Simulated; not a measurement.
# What PBE0 and CCSD(T) cost for CH3GaLi

CH3GaLi has 6 atoms, and is taken here as neutral and with spin multiplicity 2. A run at the CCSD(T)/def2-TZVP level (111 basis functions) finished in 88 s, on 1 thread of an Intel Xeon at 2.5 GHz (Skylake/Cascade Lake). Every run below took under five minutes.

Neighbour distances include: Ga–C 2.26 Å, Li–Ga 2.54 Å, Li–C 2.08 Å, C–H 1.11 to 1.12 Å. Single points, computed with an electronic-structure code. Settings: unrestricted. Hardware for each run: 1 thread of an Intel Xeon at 2.5 GHz (Skylake/Cascade Lake).

| Method | Basis | Energy (hartree) | Correlation energy (hartree) | Dipole (D) | Wall time | Notes |
| --- | --- | --- | --- | --- | --- | --- |
| PBE0 | def2-TZVPD (135 functions) | −1971.93895 | – | 3.99 | 18 s | also forces |
| CCSD(T) | def2-TZVP (111 functions) | −1970.75092 | −0.45938 | – | 88 s | 10 frozen orbitals |

No ratio is drawn from the two times, since the runs differ in settings.

The CCSD(T)/def2-TZVP run was launched with `dft run input.yaml --threads 1 --pin off --max-ram 2610MiB --events-out events.jsonl --progress --plain --runs-dir runs`.

Times are wall-clock times, each measured once on a shared host, where other jobs can slow it. The program was a development build of December 2026, and later builds may differ in speed. Unless noted, its times include a search for a lower state from other starts. The results hold for the settings shown, and need not be converged.
